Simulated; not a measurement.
# MoH4: results and run times by method

MoH4 has 5 atoms, and is taken here with a charge of −1 and with spin multiplicity 2. A run at the CCSD(T)/def2-TZVPD level (76 basis functions) finished in 4.7 s, on 4 threads of an Arm Neoverse V2, building on an earlier run. Every run below took under ten seconds.

Neighbour distances: Mo–H 1.69 Å. Single points, run with an electronic-structure code. Settings: def2-TZVPD (76 functions); unrestricted; core potential. Each run used 4 threads of an Arm Neoverse V2.

| Method | Energy (hartree) | Correlation energy (hartree) | Wall time | Notes |
| --- | --- | --- | --- | --- |
| PBE-D4 | −70.53425 | – | 1.3 s | no search from other starts; started from an earlier run |
| r²SCAN-D4 | −70.54312 | – | 3.5 s | no search from other starts; started from an earlier run |
| PBE0-D4 | −70.49533 | – | 8.0 s |  |
| CCSD(T) | −70.21655 | −0.46864 | 4.7 s | no frozen orbitals; no search from other starts; started from an earlier run |

No ratio to PBE-D4 is drawn for r²SCAN-D4, PBE0-D4 or CCSD(T), because of different settings or a start from an earlier run. The highest filled level lies above zero in at least one run, where the extra charge is then held only by the finite basis. ⟨S²⟩ of the unrestricted determinant reaches 1.26, against 0.75 for a pure spin state.

The CCSD(T) run was launched with `dft run in.yaml --threads 4 --pin off --events-out ev --progress --plain --max-ram 3916MiB`.

Times are wall-clock times, each measured once on a host shared with other jobs, which makes it rough. The program was a development build of December 2026, and later builds may differ in speed. Unless noted, its times include a search for a lower state from other starts. Results belong to these settings; their convergence is not shown here.
